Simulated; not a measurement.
# How long does CCSD(T) take for CH8Cl2OSi2?

CH8Cl2OSi2 has 14 atoms, and is taken here as neutral and with spin multiplicity 1. A run at the CCSD(T)/def2-TZVPP level (342 basis functions) needed 15 s, on one NVIDIA H100 GPU and 4 threads of an AMD EPYC 7R13 (Zen 3).

Neighbour distances include: Si–Cl 2.07 to 2.08 Å, Si–Si 2.35 Å, Si–C 1.85 Å, Si–H 1.49 Å. No bond of normal length joins CH6Cl2Si2 and H2O, which come within 2.58 Å. The geometry need not be a minimum. Single points, computed with an electronic-structure code.

| Method | Basis | Energy (hartree) | Correlation energy (hartree) | HOMO–LUMO gap (eV) | Wall time | Hardware | Notes |
| --- | --- | --- | --- | --- | --- | --- | --- |
| BLYP-D4 | def2-TZVPP (342 functions) | −1617.71648 | – | – | 4.5 s | 1 × NVIDIA H100 + 4 threads, AMD EPYC 7R13 (Zen 3) |  |
| PBE-D4 | def2-TZVPP (342 functions) | −1616.94294 | – | – | 6.0 s | 1 × NVIDIA H100 + 4 threads, AMD EPYC 7R13 (Zen 3) |  |
| B97M-V | def2-TZVPP (342 functions) | −1617.34683 | – | – | 5.0 s | 1 × NVIDIA H100 + 4 threads, AMD EPYC 7R13 (Zen 3) |  |
| r²SCAN-D4 | def2-TZVPP (342 functions) | −1617.57998 | – | – | 4.3 s | 1 × NVIDIA H100 + 4 threads, AMD EPYC 7R13 (Zen 3) |  |
| HF | STO-3G (54 functions) | −1596.38598 | – | – | 0.25 s | 4 threads, AMD EPYC 7R13 (Zen 3) |  |
| B3LYP-D4 | def2-TZVPP (342 functions) | −1617.85147 | – | – | 3.2 s | 1 × NVIDIA H100 + 4 threads, AMD EPYC 7R13 (Zen 3) |  |
| PBE0-D4 | def2-TZVPP (342 functions) | −1617.08537 | – | 7.63 | 5.5 s | 1 × NVIDIA H100 + 4 threads, AMD EPYC 7R13 (Zen 3) |  |
| ωB97M-V | def2-TZVPP (342 functions) | −1617.60730 | – | – | 6.5 s | 1 × NVIDIA H100 + 4 threads, AMD EPYC 7R13 (Zen 3) |  |
| B2PLYP | def2-TZVPP (342 functions) | −1617.15701 | – | – | 7.0 s | 1 × NVIDIA H100 + 4 threads, AMD EPYC 7R13 (Zen 3) | 22 frozen orbitals |
| MP2 | def2-QZVPP (634 functions) | −1615.68312 | −1.16038 | – | 11 s | 1 × NVIDIA H100 + 4 threads, AMD EPYC 7R13 (Zen 3) | 22 frozen orbitals |
| RPA@PBE | def2-TZVPP (342 functions) | −1616.20021 | −1.80411 | – | 11 s | 1 × NVIDIA H100 + 4 threads, AMD EPYC 7R13 (Zen 3) | 22 frozen orbitals |
| CCSD(T) | def2-TZVPP (342 functions) | −1615.66514 | −1.19105 | – | 15 s | 1 × NVIDIA H100 + 4 threads, AMD EPYC 7R13 (Zen 3) | 22 frozen orbitals |

No ratio to PBE-D4/def2-TZVPP is drawn for the higher levels, because of different settings or a GPU on a shared host.

The CCSD(T)/def2-TZVPP run was launched with `dft run in.yaml --threads 4 --pin off --events-out ev --progress --plain --max-ram 66560MiB --backend cuda --devices 0, --max-vram 37GiB`.

Times are wall-clock times, each measured once on a shared host, where other jobs can slow it. Other jobs may have used the GPU too. The program was a development build of December 2026, and later builds may differ in speed. Unless noted, its times include a search for a lower state from other starts. The results hold for the settings shown, and need not be converged.
